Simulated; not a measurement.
# What PBE and r²SCAN cost for K2MnF4

The system is a crystal of composition K2MnF4. A run at the r²SCAN+U level (7 atoms, 6×6×6 k mesh) took 1.8 min, on 2 threads of an Arm Neoverse N1.

Cell: 7 atoms, space group I4/mmm, edges of 4.155, 4.155 and 7.227 Å, angles of 106.7°, 106.7° and 90°, 16.28 Å³ per atom. Single points with forces, stress, Bader charges, populations and fields on a grid, run with an electronic-structure code. Settings: plane waves to 500 eV with PAW; a 6×6×6 k mesh; spin-polarised. Each run used 2 threads of an Arm Neoverse N1.

| Method | Gap (eV) | Pressure (GPa) | Largest force (eV/Å) | Net moment (μB) | Wall time | Notes |
| --- | --- | --- | --- | --- | --- | --- |
| PBE+U | 2.74 | 3.7 | 0.231 | 5.00 | 86 s | U = 3.9 eV on Mn |
| r²SCAN+U | 3.46 | 1.0 | 0.093 | 5.00 | 1.8 min | U = 3.9 eV on Mn |

No cost ratio is given, since the runs differ in settings. The gap is 0.72 eV wider with r²SCAN+U than with PBE+U.

The r²SCAN+U run was launched with `dft run input.yaml --threads 2 --pin off --max-ram 4096MiB --backend cpu --events-out ev --progress --plain --runs-dir out`.

Each time is the wall time of a single run on a host shared with other jobs, which makes it rough. The program was a development build of December 2026, and later builds may differ in speed. With spin, its times can include a search for a lower state. Gaps are read on the k mesh, which can miss the band edges. The results hold for the settings shown, and need not be converged.
